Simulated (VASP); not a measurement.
# What LDA and r²SCAN cost for YZn5

The system is a periodic cell of composition YZn5. A run at the r²SCAN level (6 atoms, 5×5×5 k mesh) needed 17 min in VASP, with 1 MPI rank on an AMD EPYC (Zen 5).

Cell: 6 atoms, space group P1, edges of 5.285, 5.244 and 4.363 Å, angles of 88.3°, 90.5° and 60.5°, 17.53 Å³ per atom. Single points with forces and stress, run with VASP 6.6.1. Settings: no spin polarisation. Each one ran with 1 MPI rank on an AMD EPYC (Zen 5).

| Method | Basis | k mesh | Gap (eV) | Pressure (GPa) | Largest force (eV/Å) | Wall time |
| --- | --- | --- | --- | --- | --- | --- |
| LDA | PAW (Y_sv, Zn), 500 eV | 4×4×4 | none | 9.5 | 9.353 | 1.7 min |
| r²SCAN | PAW (Y_sv, Zn), 550 eV | 5×5×5 | none | 14.4 | 9.990 | 17 min |

No ratio is drawn from the two times, since the runs differ in settings. The forces show that the atoms are well away from equilibrium. The time of r²SCAN includes a first step with PBE, which took 3.2 min.

Each step of the r²SCAN run was launched with `mpirun -np 1 vasp_std > vasp.out`.

Times are wall-clock times, each measured once on a host shared with other jobs, which makes it rough. The results hold for the settings shown, and need not be converged.
